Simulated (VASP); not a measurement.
# How long does r²SCAN take for Ca3Ru?

The system is a crystal of composition Ca3Ru. A run at the r²SCAN level (4 atoms, 9×9×9 k mesh) took 12 min in VASP, with 1 MPI rank on an AMD EPYC (Zen 3).

Starting cell: 4 atoms, space group Pm-3m, edges of 4.569 Å, angles of 90°, 23.85 Å³ per atom. Relaxation of cell and atoms, run with VASP 6.6.1. Settings: plane waves to 600 eV with PAW (Ca_sv, Ru_pv); a 4×4×4 k mesh; no spin polarisation. PBE took 94 s with 1 MPI rank on an AMD EPYC 9R45 (Zen 5). Result: relaxed volume 26.61 Å³/atom, no gap.

A busy host probably lengthened the run of PBE.

Another cell: 4 atoms, space group Pm-3m, edges of 4.721 Å, angles of 90°, 26.30 Å³ per atom. Single point, computed with VASP 6.6.1. Settings: plane waves to 550 eV with PAW (Ca_sv, Ru_pv); a 9×9×9 k mesh; no spin polarisation. r²SCAN took 12 min with 1 MPI rank on an AMD EPYC (Zen 3). Result: no gap, pressure 0.2 GPa.

The time of r²SCAN includes a first step with PBE, which took 2.6 min.

Each step of the r²SCAN run was launched with `mpirun -np 1 vasp_std > vasp.out`.

Each time is the wall time of a single run on a shared host, where other jobs can slow it. Results belong to these settings; their convergence is not shown here.
